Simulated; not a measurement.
# How long does CCSD(T) take for InSi2H5?

InSi2H5 (SMILES [SiH2-][In+][SiH3]) has 8 atoms, and is taken here as neutral and with spin multiplicity 1. A run at the CCSD(T)/def2-TZVP level (154 basis functions) needed 11 s, on 2 threads of an Intel Xeon 6975P-C (Granite Rapids). Every run below took under a minute.

Neighbour distances: In–Si 2.57 to 2.71 Å, Si–H 1.50 to 1.55 Å. Single points, run with an electronic-structure code. Settings: core potential. Hardware for each run: 2 threads of an Intel Xeon 6975P-C (Granite Rapids).
- PBE0 (def2-TZVPD, 187 functions; also forces): 3.3 s; energy −771.85037 hartree, HOMO–LUMO gap 3.60 eV, dipole 2.81 D
- CCSD(T) (def2-TZVP, 154 functions; 14 frozen orbitals): 11 s; energy −770.52854 hartree, correlation energy −0.57927 hartree

No cost ratio is given, since the runs differ in settings.

Another geometry was used too. Neighbour distances: In–Si 2.68 to 2.78 Å, Si–H 1.48 to 1.53 Å. Single point, computed with an electronic-structure code. Settings: def2-SVP (87 functions); no search from other starts; core potential. r²SCAN-D4 took 0.70 s on 2 threads of an Intel Xeon 6975P-C (Granite Rapids). Result: energy −771.88508 hartree, HOMO–LUMO gap 2.12 eV.

The CCSD(T)/def2-TZVP run was launched with `dft run input.yaml --threads 2 --pin off --max-ram 4350MiB --events-out events.jsonl --progress --plain --runs-dir runs`.

Each time is the wall time of a single run on a shared host, where other jobs can slow it. The program was a development build of December 2026, and later builds may differ in speed. Unless noted, its times include a search for a lower state from other starts. Results belong to these settings; their convergence is not shown here.
